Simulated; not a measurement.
# What PBE and PBE0 cost for C2H7ClSi

C2H7ClSi has 11 atoms, and is taken here as neutral and with spin multiplicity 3, which need not be its ground state. A run at the PBE0-D4/def2-TZVP level (178 basis functions) needed 10 s, on 4 threads of an Arm Neoverse V2.

Neighbour distances: Si–Cl 2.09 Å, Si–C 1.87 Å, Si–H 1.49 Å, C–H 1.10 Å. Single points, run with an electronic-structure code. Settings: def2-TZVP (178 functions); unrestricted; no search from other starts. Each one ran with 4 threads of an Arm Neoverse V2.

| Method | Energy (hartree) | Wall time | Notes |
| --- | --- | --- | --- |
| PBE-D4 | −829.53932 | 3.5 s | started from an earlier run |
| r²SCAN-D4 | −829.87323 | 12 s | started from an earlier run |
| PBE0-D4 | −829.60557 | 10 s |  |

No ratio to PBE-D4 is drawn for r²SCAN-D4 or PBE0-D4, because of different settings or a start from an earlier run.

The PBE0-D4 run was launched with `dft run in.yaml --threads 4 --pin off --events-out ev --progress --plain --max-ram 3916MiB`.

Times are wall-clock times, each measured once on a host shared with other jobs, which makes it rough. The times of the program are those of a development build of December 2026. The results hold for the settings shown, and need not be converged.
